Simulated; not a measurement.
# Timings for Ti4Si: PBE, PBE0 and more

Ti4Si has 5 atoms, and is taken here as neutral and with spin multiplicity 1. A run at the PBE0-D4/def2-TZVP level (217 basis functions) needed 17 s, on 4 threads of an Arm Neoverse V2, building on an earlier run.

Neighbour distances: Ti–Ti 2.40 to 3.48 Å, Ti–Si 2.51 Å. Single points, computed with an electronic-structure code. Settings: def2-TZVP (217 functions); no search from other starts; started from an earlier run. Each one ran with 4 threads of an Arm Neoverse V2.

| Method | Energy (hartree) | HOMO–LUMO gap (eV) | Dipole (D) | Wall time | Notes |
| --- | --- | --- | --- | --- | --- |
| BLYP-D4 | −3687.32472 | 0.38 | – | 7.0 s |  |
| PBE-D4 | −3686.19404 | 0.36 | 2.35 | 6.0 s | also forces |
| r²SCAN-D4 | −3686.99598 | 0.57 | – | 14 s |  |
| PBE0-D4 | −3686.15689 | 2.02 | – | 17 s |  |
| ωB97X-V | −3686.42580 | 5.78 | – | 2.0 min |  |

No ratio to PBE-D4 is drawn for r²SCAN-D4, PBE0-D4 or ωB97X-V, since the runs differ in settings.

The PBE0-D4 run was launched with `dft run in.yaml --threads 4 --pin off --events-out ev --progress --plain --max-ram 4787MiB`.

Times are wall-clock times, each measured once on a host shared with other jobs, which makes it rough. The program was a development build of December 2026, and later builds may differ in speed. Results belong to these settings; their convergence is not shown here.
